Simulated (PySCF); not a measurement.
# The cost of calculations on C5H11NSi

C5H11NSi (SMILES CC#C[SiH2]N(C)C) has 18 atoms, and is taken here as neutral and with spin multiplicity 1. An NMR calculation at the PBE0/pcSseg-1 level (181 basis functions) took 36 s in PySCF, on 1 thread of an Intel Xeon Platinum 8375C (Ice Lake).

Neighbour distances include: Si–N 1.73 Å, Si–C 1.83 Å, C–N 1.44 Å, C–C 1.22 to 1.45 Å. TDDFT calculation with polarisability, run with PySCF 2.14.0 (with in-house routines). Settings: def2-SVPD (232 functions); density fitting; continuum solvent, water. CAM-B3LYP (6 singlets) took 65 s on 1 thread of an Intel Xeon Platinum 8375C (Ice Lake). Result: lowest singlet excitation 5.56 eV, HOMO–LUMO gap 8.67 eV.

The geometry is the same as above. NMR calculation, computed with PySCF 2.14.0 (with in-house routines). Settings: pcSseg-1 (181 functions); density fitting; continuum solvent, water. PBE0 took 36 s on 1 thread of an Intel Xeon Platinum 8375C (Ice Lake). Result: mean C shielding 128.6 ppm, mean H shielding 28.40 ppm, HOMO–LUMO gap 6.27 eV.

Times are wall-clock times, each measured once on a shared host, where other jobs can slow it. The results hold for the settings shown, and need not be converged.
